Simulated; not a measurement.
Timings for In32P31Br: PBEsol and HSE06

The system is a supercell of composition In32P31Br with a charge of −1 per cell. A run at the HSE06 level (64 atoms, 1×1×1 shifted k mesh) needed 56 s, on one NVIDIA GB200 GPU and 8 threads of an Arm Neoverse V2. Every run below took under a minute.

Cell: 64 atoms, edges of 11.756 Å, angles of 90°, 25.39 Å³ per atom. Single point with forces, populations and analysis of states, computed with an electronic-structure code. Settings: plane waves to 420 eV with PAW; a 1×1×1 shifted k mesh; spin-polarised; symmetry off. HSE06 took 56 s on one NVIDIA GB200 GPU and 8 threads of an Arm Neoverse V2. Result: largest force 0.064 eV/Å.

At one k point in this cell, the results of HSE06 may be off.

Starting cell: 64 atoms, edges of 11.756 Å, angles of 90°, 25.39 Å³ per atom. Its atoms' positions may differ from those above. Relaxation of the atoms, computed with an electronic-structure code. Further output: populations. Settings: plane waves to 420 eV with PAW; a 1×1×1 shifted k mesh; spin-polarised; symmetry off. PBEsol took 8.1 s on one NVIDIA GB200 GPU and 8 threads of an Arm Neoverse V2. Result: gap 0.04 eV, net moment 0.78 μB.

The HSE06 run was launched with:
    dft run in.yaml --threads 8 --pin off --max-ram 118750MiB --runs-dir r --events-out ev --progress --plain --backend cuda --devices 0, --max-vram 170GiB

Times are wall-clock times, each measured once on a host shared with other jobs, which makes it rough. Other jobs may have used the GPU too. The program was a development build of December 2026, and later builds may differ in speed. With spin, its times can include a search for a lower state. Gaps lie between the cell's highest filled and lowest empty level on the k mesh. The results hold for the settings shown, and need not be converged.
